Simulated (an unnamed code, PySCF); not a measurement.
# Timings for C5H5NO2: r²SCAN and more

C5H5NO2 (SMILES CC(=O)c1cnoc1) has 13 atoms, and is taken here as neutral and with spin multiplicity 1.

Neighbour distances include: N–O 1.35 Å, C–O 1.21 to 1.32 Å, C–N 1.30 Å, C–C 1.38 to 1.51 Å. Single points, run with the unnamed code. Each one ran with 4 threads of an Arm Neoverse V1.

| Method | Basis | Energy (hartree) | Wall time | Notes |
| --- | --- | --- | --- | --- |
| r²SCAN-D4 | def2-SVP (137 functions) | −398.17075 | 2.2 s | no search from other starts |
| HF | STO-3G (45 functions) | −391.30184 | 0.20 s |  |

No ratio is drawn from the two times, since the runs differ in settings.

Neighbour distances include: N–O 1.35 Å, C–O 1.21 to 1.32 Å, C–N 1.30 Å, C–C 1.38 to 1.51 Å. TDDFT calculation with polarisability, computed with PySCF 2.14.0 (with in-house routines). Settings: def2-SVPD (206 functions); density fitting; PBE0 (1 singlet and 2 triplets; Tamm–Dancoff). Result: lowest singlet excitation 4.03 eV, HOMO–LUMO gap 6.01 eV.

The r²SCAN-D4/def2-SVP run was launched with `dft run input.yaml --threads 4 --pin off --max-ram 7830MiB --events-out events.jsonl --progress --plain --runs-dir runs`.

Each time is the wall time of a single run on a host shared with other jobs, which makes it rough. The times of the unnamed code are those of a development build of December 2026. Unless noted, its times include a search for a lower state from other starts. The results hold for the settings shown, and need not be converged.
